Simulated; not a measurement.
# How long does r²SCAN take for C2H9GaN2Si?

C2H9GaN2Si has 15 atoms, and is taken here as neutral and with spin multiplicity 1. A run at the r²SCAN-D4/def2-SVP level (151 basis functions) took 18 s, on 4 threads of an Arm Neoverse V1. Every run below took under a minute.

Neighbour distances include: Si–N 1.66 to 1.76 Å, C–N 1.43 Å, Si–H 1.48 to 1.49 Å, N–H 1.01 Å. No bond of normal length joins C2H9N2Si and Ga, which come within 74.42 Å. Single points, computed with an electronic-structure code. Each one ran with 4 threads of an Arm Neoverse V1.
- r²SCAN-D4 (def2-SVP, 151 functions; no search from other starts): 18 s; energy −2404.71409 hartree
- HF (STO-3G, 56 functions): 3.6 s; energy −2373.61777 hartree

No ratio is drawn from the two times, since the runs differ in settings.

The r²SCAN-D4/def2-SVP run was launched with `dft run input.yaml --threads 4 --pin off --max-ram 7830MiB --events-out events.jsonl --progress --plain --runs-dir runs`.

Each time is the wall time of a single run on a host shared with other jobs, which makes it rough. The program was a development build of December 2026, and later builds may differ in speed. Unless noted, its times include a search for a lower state from other starts. The results hold for the settings shown, and need not be converged.
